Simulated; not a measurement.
# Ga3BiSb2: results and run times by method

The system is a crystal of composition Ga3BiSb2. A run at the HSE06 level (6 atoms, 4×4×4 k mesh) needed 2.2 min, on 4 threads of an Arm Neoverse V2.

Cell: 6 atoms, space group Imm2, edges of 7.600 Å, angles of 146.4°, 60° and 131.9°, 29.87 Å³ per atom. Single points with forces and stress, run with an electronic-structure code. Settings: plane waves to 420 eV with PAW; no spin polarisation. Hardware for each run: 4 threads of an Arm Neoverse V2.
- PBEsol (6×6×6 mesh): 10 s; gap 0.02 eV, pressure −0.5 GPa, largest force 0.008 eV/Å
- HSE06 (4×4×4 mesh): 2.2 min; no gap, pressure 0.2 GPa, largest force 0.033 eV/Å

No ratio is drawn from the two times, since the runs differ in settings.

The HSE06 run was launched with `dft run input.yaml --threads 4 --pin off --max-ram 4608MiB --backend cpu --events-out ev --progress --plain --runs-dir out`.

Times are wall-clock times, each measured once on a host shared with other jobs, which makes it rough. The program was a development build of December 2026, and later builds may differ in speed. Gaps are read on the k mesh, which can miss the band edges. The results hold for the settings shown, and need not be converged.
